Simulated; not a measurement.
# How long does r²SCAN take for C2H8ClGaSi?

C2H8ClGaSi (SMILES [CH3][Ga-]1([SiH3])[CH2][Cl+]1) has 13 atoms, and is taken here as neutral and with spin multiplicity 1. A run at the r²SCAN-D4/def2-SVP level (136 basis functions) needed 5.7 s, on 2 threads of an AMD EPYC (Zen 3).

Neighbour distances include: Ga–Cl 2.42 Å, Ga–Si 2.41 Å, Ga–C 2.05 to 2.06 Å, C–Cl 1.84 Å. Single points, run with an electronic-structure code. Each one ran with 2 threads of an AMD EPYC (Zen 3).

| Method | Basis | Energy (hartree) | HOMO–LUMO gap (eV) | Wall time | Notes |
| --- | --- | --- | --- | --- | --- |
| r²SCAN-D4 | def2-SVP (136 functions) | −2754.90462 | 5.26 | 5.7 s | no search from other starts |
| HF | STO-3G (54 functions) | −2720.54121 | – | 1.2 s |  |

No ratio is drawn from the two times, since the runs differ in settings.

The r²SCAN-D4/def2-SVP run was launched with `dft run input.yaml --threads 2 --pin off --max-ram 5220MiB --events-out events.jsonl --progress --plain --runs-dir runs`.

Times are wall-clock times, each measured once on a shared host, where other jobs can slow it. The program was a development build of December 2026, and later builds may differ in speed. Unless noted, its times include a search for a lower state from other starts. The results hold for the settings shown, and need not be converged.
